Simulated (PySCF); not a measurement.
# Timings for C3H5O3: PBE, HSE06 and more

C3H5O3 (SMILES [CH2]OC(=O)OC) has 11 atoms, and is taken here as neutral and with spin multiplicity 2. A run at the HSE06/def2-TZVP level (216 basis functions) needed 42 s in PySCF, on 1 thread of an Intel Xeon Platinum 8259CL (Cascade Lake). Every run below took under a minute.

Neighbour distances: C–O 1.20 to 1.42 Å, C–H 1.09 to 1.10 Å. Single points, run with PySCF 2.14.0 (with in-house routines). Settings: def2-TZVP (216 functions); unrestricted; density fitting. Each one ran with 1 thread of an Intel Xeon Platinum 8259CL (Cascade Lake).

| Method | Energy (hartree) | Dipole (D) | Wall time |
| --- | --- | --- | --- |
| PBE-D3(BJ) | −342.70778 | 1.09 | 32 s |
| r²SCAN-D3(BJ) | −342.91325 | 1.04 | 49 s |
| HSE06 | −342.73770 | 1.03 | 42 s |
| PBE0-D3(BJ) | −342.71235 | 1.03 | 23 s |
| ωB97X-D3(BJ) | −343.17240 | 1.07 | 24 s |

At the same numerical settings on the same kind of machine, PBE0-D3(BJ) took about 0.70 times as long as PBE-D3(BJ). A ratio under one can come from fewer iterations or a quieter host. No ratio to PBE-D3(BJ) is drawn for r²SCAN-D3(BJ), since the runs differ in settings.

Each time is the wall time of a single run on a host shared with other jobs, which makes it rough. The results hold for the settings shown, and need not be converged.
